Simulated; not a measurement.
# BGe2H4: results and run times by method

BGe2H4 has 7 atoms, and is taken here as neutral and with spin multiplicity 2. A run at the r²SCAN-D4/def2-SVP level (98 basis functions) needed 4.5 s, on 2 threads of an Arm Neoverse V2.

Neighbour distances: Ge–Ge 2.42 Å, Ge–H 1.87 to 1.88 Å, B–H 1.18 to 1.26 Å. Single points, computed with an electronic-structure code. Settings: unrestricted. Each one ran with 2 threads of an Arm Neoverse V2.

| Method | Basis | Energy (hartree) | Wall time | Notes |
| --- | --- | --- | --- | --- |
| r²SCAN-D4 | def2-SVP (98 functions) | −4180.61117 | 4.5 s | no search from other starts |
| HF | STO-3G (45 functions) | −4130.04842 | 0.93 s |  |

No cost ratio is given, since the runs differ in settings.

The r²SCAN-D4/def2-SVP run was launched with `dft run input.yaml --threads 2 --pin off --max-ram 4350MiB --events-out events.jsonl --progress --plain --runs-dir runs`.

Times are wall-clock times, each measured once on a host shared with other jobs, which makes it rough. The program was a development build of December 2026, and later builds may differ in speed. Unless noted, its times include a search for a lower state from other starts. Results belong to these settings; their convergence is not shown here.
